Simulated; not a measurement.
# Timings for C8H24Si3: PBE and PBE0

C8H24Si3 (SMILES CC[SiH](C)C[SiH](C)C[SiH](C)C) has 35 atoms, and is taken here as neutral and with spin multiplicity 3, which need not be its ground state. A run at the PBE0-D4/def2-SVP level (286 basis functions) finished in 55 s, on 4 threads of an Arm Neoverse V2. Every run below took under a minute.

Neighbour distances: Si–C 1.89 to 1.90 Å, C–C 1.54 Å, Si–H 1.51 Å, C–H 1.11 Å. Single points, run with an electronic-structure code. Settings: def2-SVP (286 functions); unrestricted; no search from other starts. Each run used 4 threads of an Arm Neoverse V2.
- PBE-D4 (started from an earlier run): 30 s; energy −1186.20523 hartree
- PBE0-D4: 55 s; energy −1186.34823 hartree

No cost ratio is given, since the runs differ in settings.

The PBE0-D4 run was launched with `dft run in.yaml --threads 4 --pin off --events-out ev --progress --plain --max-ram 6963MiB`.

Times are wall-clock times, each measured once on a shared host, where other jobs can slow it. The program was a development build of December 2026, and later builds may differ in speed. The results hold for the settings shown, and need not be converged.
